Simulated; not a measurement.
# How long does B2PLYP take for C7H6I?

C7H6I has 14 atoms, and is taken here with a charge of +1 and with spin multiplicity 1. A run at the B2PLYP/def2-TZVPP level took 28 s, on 4 threads of an Arm Neoverse V1. Every run below took under a minute.

Neighbour distances: C–I 2.05 Å, C–C 1.36 to 1.45 Å, C–H 1.08 to 1.09 Å. Single points, run with an electronic-structure code. Settings: def2-TZVPP; core potential. Each run used 4 threads of an Arm Neoverse V1.

| Method | Energy (hartree) | Wall time | Notes |
| --- | --- | --- | --- |
| LDA | −564.94048 | 4.3 s |  |
| PBE-D4 | −567.50600 | 6.7 s |  |
| r²SCAN-D4 | −567.81428 | 12 s |  |
| B3LYP-D4 | −567.97919 | 8.4 s |  |
| PBE0-D4 | −567.54992 | 8.2 s |  |
| ωB97M-V | −567.72078 | 25 s |  |
| B2PLYP | −567.44631 | 28 s | 11 frozen orbitals |

At the same numerical settings on the same kind of machine, r²SCAN-D4 took about 1.8 times as long as PBE-D4, ωB97M-V about 3.7 times and B2PLYP about 4.2 times.

The B2PLYP run was launched with `dft run input.yaml --threads 4 --pin off --max-ram 10240MiB --backend cpu --events-out ev --progress --plain --runs-dir out`.

Each time is the wall time of a single run on a host shared with other jobs, which makes it rough. The times of the program are those of a development build of December 2026. Unless noted, its times include a search for a lower state from other starts. Results belong to these settings; their convergence is not shown here.
